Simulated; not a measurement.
# Timings for Cs4H3: PBE, PBE0 and more

Cs4H3 has 7 atoms, and is taken here with a charge of +1 and with spin multiplicity 3, which need not be its ground state. A run at the PBE0-D4/def2-TZVP level (134 basis functions) needed 8.0 s, on 4 threads of an Arm Neoverse V2. Every run below took under a minute.

Neighbour distances: Cs–Cs 4.38 to 5.53 Å, Cs–H 2.66 to 3.05 Å. Single points, run with an electronic-structure code. Settings: def2-TZVP (134 functions); unrestricted; no search from other starts; core potential. Hardware for each run: 4 threads of an Arm Neoverse V2.
- PBE-D4 (started from an earlier run): 6.0 s; energy −82.19770 hartree
- r²SCAN-D4 (started from an earlier run): 15 s; energy −82.20966 hartree
- PBE0-D4: 8.0 s; energy −82.16148 hartree

No ratio to PBE-D4 is drawn for r²SCAN-D4 or PBE0-D4, because of different settings or a start from an earlier run.

The PBE0-D4 run was launched with `dft run in.yaml --threads 4 --pin off --events-out ev --progress --plain --max-ram 3916MiB`.

Each time is the wall time of a single run on a host shared with other jobs, which makes it rough. The times of the program are those of a development build of December 2026. Results belong to these settings; their convergence is not shown here.
